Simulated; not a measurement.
# Timings for C7H6FN: r²SCAN, CCSD(T) and more

C7H6FN (SMILES C=Cc1cccc(F)n1) has 15 atoms, and is taken here as neutral and with spin multiplicity 1. A run at the CCSD(T)/def2-SVP level (156 basis functions) took 4.6 min, on 2 threads of an AMD EPYC (Zen 3). Every run below took under five minutes.

Neighbour distances: C–F 1.34 Å, C–N 1.31 to 1.35 Å, C–C 1.34 to 1.47 Å, C–H 1.09 Å. Single points, run with an electronic-structure code. Each run used 2 threads of an AMD EPYC (Zen 3).

| Method | Basis | Energy (hartree) | Correlation energy (hartree) | Wall time | Notes |
| --- | --- | --- | --- | --- | --- |
| MP2 | def2-TZVPP (363 functions) | −424.13767 | −1.53591 | 80 s | 9 frozen orbitals |
| CCSD(T) | def2-SVP (156 functions) | −423.46326 | −1.34282 | 4.6 min | 9 frozen orbitals |

No ratio is drawn from the two times, since the runs differ in settings.

Another geometry was used too. Neighbour distances: C–F 1.34 Å, C–N 1.31 to 1.34 Å, C–C 1.33 to 1.46 Å, C–H 1.08 Å. Single point, computed with an electronic-structure code. Settings: def2-SVP (156 functions); no search from other starts. r²SCAN-D4 took 9.9 s on 2 threads of an AMD EPYC (Zen 3). Result: energy −424.38953 hartree, HOMO–LUMO gap 3.90 eV.

The CCSD(T)/def2-SVP run was launched with `dft run input.yaml --threads 2 --pin off --max-ram 5220MiB --events-out events.jsonl --progress --plain --runs-dir runs`.

Each time is the wall time of a single run on a host shared with other jobs, which makes it rough. The program was a development build of December 2026, and later builds may differ in speed. Unless noted, its times include a search for a lower state from other starts. The results hold for the settings shown, and need not be converged.
